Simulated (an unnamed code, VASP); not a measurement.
# LaSb at 7 levels of theory: results, times and hardware

The system is a crystal of composition LaSb. A relaxation of cell and atoms at the B3LYP level (2 atoms, 4×4×4 k mesh) finished in 57 s in the unnamed code, on one NVIDIA H100 GPU and 2 threads of an AMD EPYC 7R13 (Zen 3).

Starting cell: 2 atoms, space group Fm-3m, edges of 4.589 Å, angles of 60°, 34.17 Å³ per atom. Relaxations of cell and atoms, computed with the unnamed code. Settings: no spin polarisation.

| Method | Basis | k mesh | Relaxed volume (Å³/atom) | Gap (eV) | Wall time | Hardware | Notes |
| --- | --- | --- | --- | --- | --- | --- | --- |
| BLYP | all-electron LAPW | 7×7×7 | 37.18 | none | 13 s | 2 threads, Arm Neoverse V2 |  |
| PBE | all-electron LAPW | 7×7×7 | 35.16 | none | 10 s | 2 threads, Arm Neoverse V2 |  |
| r²SCAN | PAW, 500 eV | 8×8×8 | 35.33 | none | 13 s | 1 thread, Intel Xeon 6975P-C (Granite Rapids) |  |
| B3LYP | PAW, 420 eV | 4×4×4 | 36.78 | 0.44 | 57 s | 1 × NVIDIA H100 + 2 threads, AMD EPYC 7R13 (Zen 3) | also fields on a grid |
| HSE06 | PAW, 420 eV | 4×4×4 | 34.87 | none | 89 s | 1 × NVIDIA H100 + 2 threads, AMD EPYC 7R13 (Zen 3) |  |
| PBE0 | PAW, 420 eV | 4×4×4 | 34.85 | none | 28 s | 2 threads, AMD EPYC 9R45 (Zen 5) |  |

No ratio to PBE is drawn for the higher levels, since the runs differ in hardware and settings.

The cell is the same as at the start above. Single points, computed with VASP 6.6.1. Settings: no spin polarisation.

| Method | Basis | k mesh | Gap (eV) | Pressure (GPa) | Hardware | Notes |
| --- | --- | --- | --- | --- | --- | --- |
| PBE | PAW (La, Sb), 520 eV | 16×16×16 | none | 1.4 | 1 MPI rank, AMD EPYC 7R13 (Zen 3) |  |
| r²SCAN | PAW (La, Sb), 550 eV | 6×6×6 | none | 1.9 | 1 MPI rank, Intel Xeon |  |
| HF | PAW (La, Sb), 400 eV | 4×4×4 | 8.36 | −11.6 | 1 MPI rank, Intel Xeon Platinum 8488C (Sapphire Rapids) | also fields on a grid |
| PBE0 | PAW (La, Sb), 400 eV | 6×6×6 | none | 0.8 | 1 MPI rank, AMD EPYC 7R13 (Zen 3) | also fields on a grid |

Each step of the PBE0 (VASP) run was launched with `mpirun -np 1 vasp_std > vasp.out`.

Each time is the wall time of a single run on a host shared with other jobs, which makes it rough. Other jobs may have used the GPU too. The unnamed code was a development build of December 2026, and later builds may differ in speed. Gaps are read on the k mesh, which can miss the band edges. Some runs may not have reached the lowest state. Results belong to these settings; their convergence is not shown here.
